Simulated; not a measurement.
TaHO2Cl2: results and run times by method

TaHO2Cl2 (SMILES [O]=[Ta]([OH])([Cl])[Cl]) has 6 atoms, and is taken here as neutral and with spin multiplicity 3, which need not be its ground state. A run at the CCSD(T)/def2-SVP level (101 basis functions) needed 40 s, on 2 threads of an Intel Xeon 6975P-C (Granite Rapids). Every run below took under a minute.

Neighbour distances: Ta–Cl 2.32 Å, Ta–O 1.89 to 1.95 Å, O–H 0.97 Å. Single points, run with an electronic-structure code. Settings: unrestricted; core potential. Each one ran with 2 threads of an Intel Xeon 6975P-C (Granite Rapids).

Method   Basis                       Energy (hartree)  Correlation energy (hartree)  Wall time  Notes
MP2      def2-TZVPP (216 functions)  −1127.13973       −1.16677                      40 s       12 frozen orbitals
CCSD(T)  def2-SVP (101 functions)    −1126.33781       −0.89626                      40 s       12 frozen orbitals

No ratio is drawn from the two times, since the runs differ in settings.

Another geometry was used too. Neighbour distances: Ta–Cl 2.31 Å, Ta–O 1.71 to 1.88 Å, O–H 0.96 Å. Single point, run with an electronic-structure code. Settings: def2-TZVPD (224 functions); unrestricted; core potential. PBE0 took 33 s on 2 threads of an Intel Xeon 6975P-C (Granite Rapids). Result: energy −1128.17555 hartree.

The CCSD(T)/def2-SVP run was launched with:
    dft run input.yaml --threads 2 --pin off --max-ram 5220MiB --events-out events.jsonl --progress --plain --runs-dir runs

Each time is the wall time of a single run on a host shared with other jobs, which makes it rough. The program was a development build of December 2026, and later builds may differ in speed. Unless noted, its times include a search for a lower state from other starts. Results belong to these settings; their convergence is not shown here.
